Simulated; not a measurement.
How long does PBE0 take for C2H6F3InSe?

C2H6F3InSe has 13 atoms, and is taken here with a charge of +1 and with spin multiplicity 2. A run at the PBE0-D4/def2-TZVP level (289 basis functions) needed 31 s, on 4 threads of an Arm Neoverse V1.

Neighbour distances: In–Se 2.75 Å, In–F 1.96 to 1.99 Å, C–Se 1.97 Å, C–H 1.10 Å. Single points, computed with an electronic-structure code. Settings: def2-TZVP (289 functions); unrestricted; no search from other starts; core potential. Each one ran with 4 threads of an Arm Neoverse V1.

Method    Energy (hartree)  Wall time  Notes
PBE-D4    −2970.21693       11 s       started from an earlier run
BHLYP-D4  −2970.69079       28 s       started from an earlier run
PBE0-D4   −2970.28024       31 s

No ratio to PBE-D4 is drawn for BHLYP-D4 or PBE0-D4, because of different settings or a start from an earlier run.

The PBE0-D4 run was launched with:
    dft run in.yaml --threads 4 --pin off --events-out ev --progress --plain --max-ram 4787MiB

Each time is the wall time of a single run on a host shared with other jobs, which makes it rough. The program was a development build of December 2026, and later builds may differ in speed. Results belong to these settings; their convergence is not shown here.
